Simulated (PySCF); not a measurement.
The cost of calculations on C2HS

C2HS (SMILES [CH]=C=S) has 4 atoms, and is taken here as neutral and with spin multiplicity 4, which need not be its ground state. A run at the CCSDT/STO-3G level (20 basis functions) needed 7.5 s in PySCF, on 1 thread of an Arm Neoverse V1. Every run below took under a minute.

Neighbour distances: C–S 1.63 Å, C–C 1.22 Å, C–H 1.05 Å. Single points, run with PySCF 2.14.0. Settings: STO-3G (20 functions); unrestricted. Each one ran with 1 thread of an Arm Neoverse V1.

Method   Energy (hartree)  Correlation energy (hartree)  Dipole (D)  Wall time  Notes
PBE      −469.03079        –                             0.51        6.9 s
r²SCAN   −469.26256        –                             0.39        11 s
B3LYP    −469.30708        –                             0.48        8.7 s
M06-2X   −469.30870        –                             0.42        14 s
PBE0     −469.09440        –                             0.38        9.3 s
B2PLYP   −469.02347        –                             –           9.6 s      7 frozen orbitals
MP2      −468.33974        −0.08581                      –           1.0 s      7 frozen orbitals
CCSD(T)  −468.39349        −0.13956                      –           1.2 s      7 frozen orbitals
CCSDT    −468.39555        −0.14161                      –           7.5 s      7 frozen orbitals

With matching settings and hardware, PBE0 took about 1.3 times as long as PBE, B2PLYP about 1.4 times and CCSDT about 1.1 times. No ratio to PBE is drawn for MP2 or CCSD(T), because of a very short run. CCSDT lies 2.06 millihartree below CCSD(T).

The CCSDT run was launched with:
    OMP_NUM_THREADS=1 python input.py

Times are wall-clock times, each measured once on a shared host, where other jobs can slow it. The results hold for the settings shown, and need not be converged.
